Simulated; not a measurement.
# What HF and r²SCAN cost for InAlSnNH3

InAlSnNH3 has 7 atoms, and is taken here as neutral and with spin multiplicity 1. A run at the r²SCAN-D4/def2-SVP level (99 basis functions) needed 2.0 s, on 1 thread of an Intel Xeon 6975P-C (Granite Rapids).

Neighbour distances include: Al–Sn 2.56 Å, In–N 2.23 Å, Al–N 1.81 Å, Sn–H 1.83 Å. Single points, run with an electronic-structure code. Hardware for each run: 1 thread of an Intel Xeon 6975P-C (Granite Rapids).
- r²SCAN-D4 (def2-SVP, 99 functions; no search from other starts; core potential): 2.0 s; energy −703.42092 hartree, HOMO–LUMO gap 2.42 eV
- HF (STO-3G, 71 functions): 1.6 s; energy −11940.60008 hartree

No cost ratio is given, since the runs differ in settings.

The r²SCAN-D4/def2-SVP run was launched with `dft run input.yaml --threads 1 --pin off --max-ram 2610MiB --events-out events.jsonl --progress --plain --runs-dir runs`.

Each time is the wall time of a single run on a shared host, where other jobs can slow it. The program was a development build of December 2026, and later builds may differ in speed. Unless noted, its times include a search for a lower state from other starts. The results hold for the settings shown, and need not be converged.
